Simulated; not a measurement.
What LDA and CCSD(T) cost for CH4O3Si

CH4O3Si (SMILES O=C(O)O[SiH3]) has 9 atoms, and is taken here as neutral and with spin multiplicity 1. A run at the CCSD(T)/def2-TZVPP level (222 basis functions) finished in 2.8 min, on 2 threads of an Arm Neoverse V1. Every run below took under five minutes.

Neighbour distances: Si–O 1.69 Å, C–O 1.20 to 1.33 Å, Si–H 1.48 Å, O–H 0.97 Å. Single points, run with an electronic-structure code. Hardware for each run: 2 threads of an Arm Neoverse V1.

Method     Basis                       Energy (hartree)  Correlation energy (hartree)  HOMO–LUMO gap (eV)  Dipole (D)  Wall time  Notes
LDA        def2-TZVPP (222 functions)  −552.73752        –                             6.05                –           1.6 s
BLYP-D4    def2-TZVPP (222 functions)  −555.82670        –                             6.08                –           2.7 s
B97M-V     def2-TZVPP (222 functions)  −555.72003        –                             6.75                –           12 s
r²SCAN-D4  def2-TZVPP (222 functions)  −555.70847        –                             6.90                0.45        6.5 s      also forces
BHLYP-D4   def2-TZVPP (222 functions)  −555.73774        –                             11.23               –           4.2 s
HSE06-D4   def2-TZVPP (222 functions)  −555.44081        –                             7.90                –           4.2 s
PBE0-D4    def2-TZVPP (222 functions)  −555.45973        –                             8.68                –           4.0 s
B2PLYP     def2-TZVPP (222 functions)  −555.56782        –                             –                   –           7.0 s      9 frozen orbitals
MP2        def2-QZVPP (418 functions)  −554.98924        −1.04919                      –                   –           26 s       9 frozen orbitals
RPA@PBE    def2-TZVPP (222 functions)  −555.38132        −1.53301                      –                   –           6.5 s      9 frozen orbitals
CCSD(T)    def2-TZVPP (222 functions)  −554.95120        −1.03250                      –                   –           2.8 min    9 frozen orbitals

At the same numerical settings on the same kind of machine, B2PLYP/def2-TZVPP took about 4.4 times as long as LDA/def2-TZVPP, RPA@PBE/def2-TZVPP about 4.1 times and CCSD(T)/def2-TZVPP about 100 times. No ratio to LDA/def2-TZVPP is drawn for r²SCAN-D4/def2-TZVPP or MP2/def2-QZVPP, since the runs differ in settings.

The CCSD(T)/def2-TZVPP run was launched with:
    dft run in.yaml --threads 2 --pin off --events-out ev --progress --plain --max-ram 4352MiB

Times are wall-clock times, each measured once on a shared host, where other jobs can slow it. The times of the program are those of a development build of December 2026. Unless noted, its times include a search for a lower state from other starts. The results hold for the settings shown, and need not be converged.
